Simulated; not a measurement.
# Timings for Si3H4: PBE, CCSD(T) and more

Si3H4 has 7 atoms, and is taken here with a charge of −1 and with spin multiplicity 2. A run at the CCSD(T)/def2-TZVPD level (165 basis functions) finished in 37 s, on 4 threads of an Arm Neoverse V1, building on an earlier run. Every run below took under a minute.

Neighbour distances: Si–Si 2.10 to 2.29 Å, Si–H 1.49 Å. Single points, computed with an electronic-structure code. Settings: def2-TZVPD (165 functions); unrestricted; no search from other starts; started from an earlier run. Each one ran with 4 threads of an Arm Neoverse V1.

| Method | Energy (hartree) | Correlation energy (hartree) | Wall time | Notes |
| --- | --- | --- | --- | --- |
| PBE-D4 | −870.39220 | – | 2.3 s |  |
| r²SCAN-D4 | −870.75377 | – | 5.5 s |  |
| PBE0-D4 | −870.47102 | – | 3.5 s |  |
| CCSD(T) | −869.46063 | −0.43286 | 37 s | 15 frozen orbitals |

No ratio to PBE-D4 is drawn for r²SCAN-D4, PBE0-D4 or CCSD(T), because of different settings or a start from an earlier run. The highest filled level lies above zero in at least one run, where the extra charge is then held only by the finite basis.

The CCSD(T) run was launched with `dft run in.yaml --threads 4 --pin off --events-out ev --progress --plain --max-ram 3916MiB`.

Times are wall-clock times, each measured once on a shared host, where other jobs can slow it. The program was a development build of December 2026, and later builds may differ in speed. The results hold for the settings shown, and need not be converged.
